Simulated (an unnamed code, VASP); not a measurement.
# What r²SCAN cost for Ca2SiSe4

The system is a crystal of composition Ca2SiSe4. A relaxation of cell and atoms at the r²SCAN+rVV10 level (7 atoms, 8×8×8 k mesh) finished in 2.7 min in the unnamed code, on 4 threads of an Arm Neoverse V1.

Starting cell: 7 atoms, space group I4/mmm, edges of 8.053 Å, angles of 145.3°, 145.3° and 49.9°, 24.08 Å³ per atom. Relaxation of cell and atoms, run with the unnamed code. Further output: fields on a grid. Settings: plane waves to 500 eV with PAW; an 8×8×8 k mesh; no spin polarisation. r²SCAN+rVV10 took 2.7 min on 4 threads of an Arm Neoverse V1. Result: relaxed volume 24.40 Å³/atom, no gap.

The cell is the same as at the start above. Single point with forces and stress, computed with VASP 6.6.1. Settings: plane waves to 500 eV with PAW (Ca_sv, Se, Si); a 6×6×6 k mesh; no spin polarisation; PBEsol. Result: no gap, pressure 0.2 GPa.

The r²SCAN+rVV10 run was launched with `dft run input.yaml --threads 4 --pin off --max-ram 4608MiB --backend cpu --events-out ev --progress --plain --runs-dir out`.

Each time is the wall time of a single run on a host shared with other jobs, which makes it rough. The unnamed code was a development build of December 2026, and later builds may differ in speed. Results belong to these settings; their convergence is not shown here.
